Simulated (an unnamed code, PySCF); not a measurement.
# The cost of calculations on C3H6ClNSi

C3H6ClNSi (SMILES C[SiH](Cl)CC#N) has 12 atoms, and is taken here as neutral and with spin multiplicity 1. A run at the CCSD(T)/def2-SVP level (122 basis functions) needed 20 s in the unnamed code, on 2 threads of an Arm Neoverse V2.

Neighbour distances include: Si–Cl 2.09 Å, Si–C 1.87 to 1.91 Å, C–N 1.16 Å, C–C 1.45 Å. Single points, computed with the unnamed code. Each one ran with 2 threads of an Arm Neoverse V2.

| Method | Basis | Energy (hartree) | Correlation energy (hartree) | Wall time | Notes |
| --- | --- | --- | --- | --- | --- |
| MP2 | def2-TZVPP (292 functions) | −921.13311 | −0.99277 | 11 s | 14 frozen orbitals |
| CCSD(T) | def2-SVP (122 functions) | −920.55445 | −0.87244 | 20 s | 14 frozen orbitals |

No cost ratio is given, since the runs differ in settings.

Another geometry was used too. Neighbour distances include: Si–Cl 2.03 Å, Si–C 1.90 to 1.93 Å, C–N 1.14 Å, C–C 1.43 Å. NMR calculation with field gradients, computed with PySCF 2.14.0 (with in-house routines). Settings: pcSseg-1 (146 functions); density fitting; PBE0. Result: mean C shielding 144.3 ppm, mean H shielding 29.86 ppm, HOMO–LUMO gap 9.02 eV.

Another geometry was used too. Neighbour distances include: Si–Cl 2.02 Å, Si–C 1.89 to 1.93 Å, C–N 1.14 Å, C–C 1.43 Å. Single point, run with the unnamed code. Settings: def2-SVP (122 functions); no search from other starts. r²SCAN-D4 took 3.0 s on 2 threads of an Arm Neoverse V2. Result: energy −921.90530 hartree, HOMO–LUMO gap 7.70 eV.

The CCSD(T)/def2-SVP run was launched with `dft run input.yaml --threads 2 --pin off --max-ram 5220MiB --events-out events.jsonl --progress --plain --runs-dir runs`.

Times are wall-clock times, each measured once on a shared host, where other jobs can slow it. The unnamed code was a development build of December 2026, and later builds may differ in speed. Unless noted, its times include a search for a lower state from other starts. Results belong to these settings; their convergence is not shown here.
